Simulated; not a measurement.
# What PBE and r²SCAN cost for Re12Ga8O12

The system is an interface cell of composition Re12Ga8O12. A relaxation of the atoms at the r²SCAN+rVV10 level (32 atoms, 9×9×1 k mesh) took 68 s, on one NVIDIA H100 GPU and 2 threads of an AMD EPYC 7R13 (Zen 3). Every run below took under five minutes.

Starting cell: 32 atoms, edges of 4.975, 4.975 and 28.867 Å, angles of 90°, 90° and 120°. Relaxation of the atoms, computed with an electronic-structure code. Settings: plane waves to 500 eV with PAW (an earlier set); a 9×9×1 k mesh; no spin polarisation. r²SCAN+rVV10 took 68 s on one NVIDIA H100 GPU and 2 threads of an AMD EPYC 7R13 (Zen 3). Result: no gap.

Another structure of this composition, at the start: 32 atoms, edges of 5.058, 5.058 and 29.057 Å, angles of 90°, 90° and 120°. Relaxation of the atoms, computed with an electronic-structure code. Settings: plane waves to 420 eV with PAW (an earlier set); a 9×9×1 k mesh; no spin polarisation. PBE took 42 s on one NVIDIA H100 GPU and 2 threads of an AMD EPYC 7R13 (Zen 3). Result: no gap.

Times are wall-clock times, each measured once on a shared host, where other jobs can slow it. Other jobs may have used the GPU too. The times of the program are those of a development build of December 2026. Results belong to these settings; their convergence is not shown here.
